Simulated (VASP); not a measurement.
# How long does r²SCAN take for HfBiO4?

The system is a crystal of composition HfBiO4. A run at the r²SCAN level (6 atoms, 10×10×10 k mesh) took 11 min in VASP, with 1 MPI rank on an AMD EPYC (Zen 5).

Cell: 6 atoms, space group F-43m, edges of 4.703 Å, angles of 60°, 12.26 Å³ per atom. Single points with forces and stress, computed with VASP 6.6.1. Settings: a 10×10×10 k mesh; no spin polarisation. Each one ran with 1 MPI rank on an AMD EPYC (Zen 5).
- PBE (plane waves to 600 eV with PAW (Bi_d, Hf_pv, O); also fields on a grid): 2.6 min; no gap, pressure −0.8 GPa, largest force 0.012 eV/Å
- r²SCAN (plane waves to 660 eV with PAW (Bi_d, Hf_pv, O)): 11 min; no gap, pressure −5.2 GPa, largest force 0.027 eV/Å

No cost ratio is given, since the runs differ in settings. The time of r²SCAN includes a first step with PBE, which took 2.9 min.

Each step of the r²SCAN run was launched with `mpirun -np 1 vasp_std > vasp.out`.

Each time is the wall time of a single run on a shared host, where other jobs can slow it. The results hold for the settings shown, and need not be converged.
